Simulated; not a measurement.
How long does CCSD(T) take for CH5Cl?

CH5Cl (SMILES CCl.[H][H]) has 7 atoms, and is taken here as neutral and with spin multiplicity 1. A run at the CCSD(T)/def2-TZVPPD level (173 basis functions) finished in 17 s, on 2 threads of an Arm Neoverse V1.

Neighbour distances: C–Cl 1.77 Å, C–H 1.09 Å, H–H 0.75 Å. No bond of normal length joins H2 and CH3Cl, which come within 2.61 Å. Single points, run with an electronic-structure code. Hardware for each run: 2 threads of an Arm Neoverse V1.

Method     Basis                        Energy (hartree)  Correlation energy (hartree)  HOMO–LUMO gap (eV)  Wall time  Notes
BLYP-D4    def2-TZVPPD (173 functions)  −501.28709        –                             –                   1.5 s
PBE-D4     def2-TZVPPD (173 functions)  −501.06176        –                             –                   1.2 s
B97M-V     def2-TZVPPD (173 functions)  −501.19237        –                             –                   6.0 s
r²SCAN-D4  def2-TZVPPD (173 functions)  −501.25325        –                             –                   2.6 s
HF         STO-3G (19 functions)        −494.83862        –                             –                   0.10 s
B3LYP-D4   def2-TZVPPD (173 functions)  −501.34397        –                             –                   1.9 s
PBE0-D4    def2-TZVPPD (173 functions)  −501.10848        –                             8.66                1.6 s
ωB97M-V    def2-TZVPPD (173 functions)  −501.24958        –                             –                   4.6 s
B2PLYP     def2-TZVPPD (173 functions)  −501.14039        –                             –                   2.7 s      6 frozen orbitals
MP2        def2-QZVPPD (307 functions)  −500.72841        −0.43928                      –                   7.5 s      6 frozen orbitals
CCSD(T)    def2-TZVPPD (173 functions)  −500.73737        −0.46300                      –                   17 s       6 frozen orbitals

At the same numerical settings on the same kind of machine, ωB97M-V/def2-TZVPPD took about 3.7 times as long as PBE-D4/def2-TZVPPD, B2PLYP/def2-TZVPPD about 2.2 times and CCSD(T)/def2-TZVPPD about 13 times. No ratio to PBE-D4/def2-TZVPPD is drawn for MP2/def2-QZVPPD, since the runs differ in settings.

The CCSD(T)/def2-TZVPPD run was launched with:
    dft run in.yaml --threads 2 --pin off --events-out ev --progress --plain --max-ram 5222MiB

Each time is the wall time of a single run on a host shared with other jobs, which makes it rough. The times of the program are those of a development build of December 2026. Unless noted, its times include a search for a lower state from other starts. Results belong to these settings; their convergence is not shown here.
